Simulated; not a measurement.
Al5As5 at 3 levels of theory: results, times and hardware

Al5As5 has 10 atoms, and is taken here with a charge of +1 and with spin multiplicity 2. A run at the PBE0-D4/def2-SVP level (250 basis functions) took 64 s, on 4 threads of an Arm Neoverse V1.

Neighbour distances: As–As 2.54 Å, Al–As 2.45 to 2.85 Å, Al–Al 2.78 to 2.92 Å. Single points, computed with an electronic-structure code. Settings: def2-SVP (250 functions); unrestricted; no search from other starts. Each run used 4 threads of an Arm Neoverse V1.

Method   Energy (hartree)  Wall time  Notes
PBE-D4   −12387.54396      26 s       started from an earlier run
HF       −12378.77064      58 s       started from an earlier run
PBE0-D4  −12387.94781      64 s

No ratio to PBE-D4 is drawn for PBE0-D4, since the runs differ in settings. ⟨S²⟩ of the unrestricted determinant reaches 1.50, against 0.75 for a pure spin state.

The PBE0-D4 run was launched with:
    dft run in.yaml --threads 4 --pin off --events-out ev --progress --plain --max-ram 6963MiB

Each time is the wall time of a single run on a host shared with other jobs, which makes it rough. The times of the program are those of a development build of December 2026. The results hold for the settings shown, and need not be converged.
